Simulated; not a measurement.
What PBE and CCSD(T) cost for BSiNH

BSiNH has 4 atoms, and is taken here with a charge of +1 and with spin multiplicity 3, which need not be its ground state. A run at the CCSD(T)/def2-QZVPP level (214 basis functions) took 68 s, on 4 threads of an Arm Neoverse V1. Every run below took under five minutes.

Neighbour distances: Si–N 1.68 Å, B–N 1.27 Å, B–H 1.17 Å. Single points, run with an electronic-structure code.

Method           Basis                       Energy (hartree)  Correlation energy (hartree)  Wall time  Hardware                                               Notes
PBE              cc-pVDZ (51 functions)      −369.01665        –                             4.2 s      1 thread, Intel Xeon Platinum 8488C (Sapphire Rapids)  unrestricted
B97M-V           cc-pVDZ (51 functions)      −369.19289        –                             17 s       1 thread, Intel Xeon Platinum 8488C (Sapphire Rapids)  unrestricted
r²SCAN           cc-pVDZ (51 functions)      −369.19955        –                             8.5 s      1 thread, Intel Xeon Platinum 8488C (Sapphire Rapids)  unrestricted; also forces
HF               cc-pVDZ (51 functions)      −368.29407        –                             1.3 s      1 thread, Intel Xeon Platinum 8488C (Sapphire Rapids)  unrestricted
B3LYP            cc-pVDZ (51 functions)      −369.29082        –                             2.5 s      1 thread, Intel Xeon Platinum 8488C (Sapphire Rapids)  unrestricted
BHLYP            cc-pVDZ (51 functions)      −369.23209        –                             1.7 s      1 thread, Intel Xeon Platinum 8488C (Sapphire Rapids)  unrestricted
PBE0             cc-pVDZ (51 functions)      −369.04736        –                             2.1 s      1 thread, Intel Xeon Platinum 8488C (Sapphire Rapids)  unrestricted; also forces
B2PLYP           cc-pVDZ (51 functions)      −369.07038        –                             5.5 s      1 thread, Intel Xeon Platinum 8488C (Sapphire Rapids)  7 frozen orbitals; unrestricted
MP2              def2-SVP (51 functions)     −368.39876        −0.26099                      2.2 s      1 thread, Intel Xeon Platinum 8488C (Sapphire Rapids)  7 frozen orbitals; unrestricted; also forces
RPA@PBE          cc-pVDZ (51 functions)      −368.72006        −0.45855                      7.0 s      1 thread, Intel Xeon Platinum 8488C (Sapphire Rapids)  7 frozen orbitals; unrestricted
MRCISD+Q(10,10)  cc-pVDZ (51 functions)      −368.58415        –                             29 s       1 thread, Intel Xeon Platinum 8488C (Sapphire Rapids)  frozen core; restricted open-shell
CCSD(T)          cc-pVDZ (51 functions)      −368.58616        −0.29209                      9.0 s      1 thread, Intel Xeon Platinum 8488C (Sapphire Rapids)  7 frozen orbitals; unrestricted; also forces
CCSD(T)          def2-TZVPP (118 functions)  −368.68387        −0.35076                      28 s       1 × NVIDIA H100 + 2 threads, AMD EPYC 7R13 (Zen 3)     7 frozen orbitals; unrestricted
CCSD(T)          def2-QZVPP (214 functions)  −368.71686        −0.37165                      68 s       4 threads, Arm Neoverse V1                             7 frozen orbitals; unrestricted
CCSDT(Q)         cc-pVDZ (51 functions)      −368.58837        −0.29430                      49 s       1 thread, Intel Xeon Platinum 8488C (Sapphire Rapids)  7 frozen orbitals; unrestricted
CCSDTQ           STO-3G (20 functions)       −364.16077        −0.15382                      39 s       1 thread, Intel Xeon Platinum 8488C (Sapphire Rapids)  7 frozen orbitals; unrestricted

No ratio to PBE/cc-pVDZ is drawn for the higher levels, because of different hardware or settings or searches for a lower state. CCSDT(Q)/cc-pVDZ lies 2.21 millihartree below CCSD(T)/cc-pVDZ.

The CCSD(T)/def2-QZVPP run was launched with:
    dft run in.yaml --threads 4 --pin off --events-out ev --progress --plain --max-ram 9574MiB

Each time is the wall time of a single run on a host shared with other jobs, which makes it rough. Other jobs may have used the GPU too. The program was a development build of December 2026, and later builds may differ in speed. Unless noted, its times include a search for a lower state from other starts. Results belong to these settings; their convergence is not shown here.
